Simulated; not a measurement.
# How long does PBE0 take for GaSi4?

GaSi4 has 5 atoms, and is taken here with a charge of +1 and with spin multiplicity 3, which need not be its ground state. A run at the PBE0-D4/def2-TZVP level (196 basis functions) needed 14 s, on 4 threads of an Arm Neoverse V2. Every run below took under a minute.

Neighbour distances: Ga–Si 2.60 Å, Si–Si 2.30 to 2.41 Å. Single points, computed with an electronic-structure code. Settings: def2-TZVP (196 functions); unrestricted; no search from other starts. Each one ran with 4 threads of an Arm Neoverse V2.

| Method | Energy (hartree) | Wall time | Notes |
| --- | --- | --- | --- |
| PBE-D4 | −3081.68253 | 4.7 s | started from an earlier run |
| r²SCAN-D4 | −3082.40700 | 15 s | started from an earlier run |
| PBE0-D4 | −3081.79805 | 14 s |  |

No ratio to PBE-D4 is drawn for r²SCAN-D4 or PBE0-D4, because of different settings or a start from an earlier run.

The PBE0-D4 run was launched with `dft run in.yaml --threads 4 --pin off --events-out ev --progress --plain --max-ram 4787MiB`.

Times are wall-clock times, each measured once on a host shared with other jobs, which makes it rough. The program was a development build of December 2026, and later builds may differ in speed. The results hold for the settings shown, and need not be converged.
